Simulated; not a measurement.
# C3H9AlO3: results and run times by method

C3H9AlO3 has 16 atoms, and is taken here as neutral and with spin multiplicity 1. A run at the r²SCAN-D4/def2-SVP level (147 basis functions) took 3.3 s, on 2 threads of an Arm Neoverse V2.

Neighbour distances include: Al–O 1.65 to 1.95 Å, Al–C 2.04 Å, C–O 1.45 Å, C–C 1.52 Å. Single points, run with an electronic-structure code. Each run used 2 threads of an Arm Neoverse V2.

| Method | Basis | Energy (hartree) | HOMO–LUMO gap (eV) | Wall time | Notes |
| --- | --- | --- | --- | --- | --- |
| r²SCAN-D4 | def2-SVP (147 functions) | −587.41459 | 6.52 | 3.3 s | no search from other starts |
| HF | STO-3G (48 functions) | −578.06145 | – | 0.26 s |  |

No ratio is drawn from the two times, since the runs differ in settings.

The r²SCAN-D4/def2-SVP run was launched with `dft run input.yaml --threads 2 --pin off --max-ram 6090MiB --events-out events.jsonl --progress --plain --runs-dir runs`.

Each time is the wall time of a single run on a shared host, where other jobs can slow it. The program was a development build of December 2026, and later builds may differ in speed. Unless noted, its times include a search for a lower state from other starts. The results hold for the settings shown, and need not be converged.
